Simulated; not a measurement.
# The cost of calculations on C4H2F4O

C4H2F4O (SMILES C=C(C(=O)F)C(F)(F)F) has 11 atoms, and is taken here as neutral and with spin multiplicity 3, which need not be its ground state. A run at the PBE0/def2-SVPD level (211 basis functions) finished in 9.9 s, on 4 threads of an Arm Neoverse V1. Every run below took under a minute.

Neighbour distances: C–F 1.33 to 1.34 Å, C–O 1.18 Å, C–C 1.34 to 1.51 Å, C–H 1.09 Å. Single point, run with an electronic-structure code. Settings: def2-SVPD (211 functions); unrestricted. PBE0 took 9.9 s on 4 threads of an Arm Neoverse V1. Result: energy −627.01157 hartree.

Another geometry was used too. Neighbour distances: C–F 1.34 to 1.36 Å, C–O 1.18 Å, C–C 1.33 to 1.52 Å, C–H 1.08 Å. Single point, computed with an electronic-structure code. Settings: def2-SVP (136 functions); unrestricted; no search from other starts. r²SCAN-D4 took 3.3 s on 4 threads of an Arm Neoverse V1. Result: energy −627.32020 hartree.

The PBE0/def2-SVPD run was launched with `dft run input.yaml --threads 4 --pin off --max-ram 7830MiB --events-out events.jsonl --progress --plain --runs-dir runs`.

Times are wall-clock times, each measured once on a shared host, where other jobs can slow it. The program was a development build of December 2026, and later builds may differ in speed. Unless noted, its times include a search for a lower state from other starts. The results hold for the settings shown, and need not be converged.
